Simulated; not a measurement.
# InSiAsH5 at 4 levels of theory: results, times and hardware

InSiAsH5 (SMILES [SiH3][In][AsH2]) has 8 atoms, and is taken here as neutral and with spin multiplicity 2. A run at the CCSD(T)/def2-SVP level (101 basis functions) needed 38 s, on 2 threads of an Arm Neoverse V2.

Neighbour distances: In–As 2.71 Å, In–Si 2.70 Å, As–H 1.54 to 1.55 Å, Si–H 1.51 Å. Single points, run with an electronic-structure code. Settings: unrestricted; core potential. Each run used 2 threads of an Arm Neoverse V2.
- PBE0 (def2-TZVPD, 198 functions; also forces): 18 s; energy −2718.10772 hartree, dipole 1.10 D
- MP2 (def2-TZVPP, 210 functions; 18 frozen orbitals): 11 s; energy −2715.92724 hartree, correlation energy −0.66752 hartree
- CCSD(T) (def2-SVP, 101 functions; 18 frozen orbitals): 38 s; energy −2715.34257 hartree, correlation energy −0.46998 hartree

No ratio to PBE0/def2-TZVPD is drawn for MP2/def2-TZVPP or CCSD(T)/def2-SVP, since the runs differ in settings.

Another geometry was used too. Neighbour distances: In–As 2.84 Å, In–Si 2.87 Å, As–H 1.53 Å, Si–H 1.48 Å. Single point, run with an electronic-structure code. Settings: def2-SVP (101 functions); unrestricted; no search from other starts; core potential. r²SCAN-D4 took 4.5 s on 2 threads of an Arm Neoverse V2. Result: energy −2718.15243 hartree.

The CCSD(T)/def2-SVP run was launched with `dft run input.yaml --threads 2 --pin off --max-ram 4350MiB --events-out events.jsonl --progress --plain --runs-dir runs`.

Times are wall-clock times, each measured once on a host shared with other jobs, which makes it rough. The program was a development build of December 2026, and later builds may differ in speed. Unless noted, its times include a search for a lower state from other starts. The results hold for the settings shown, and need not be converged.
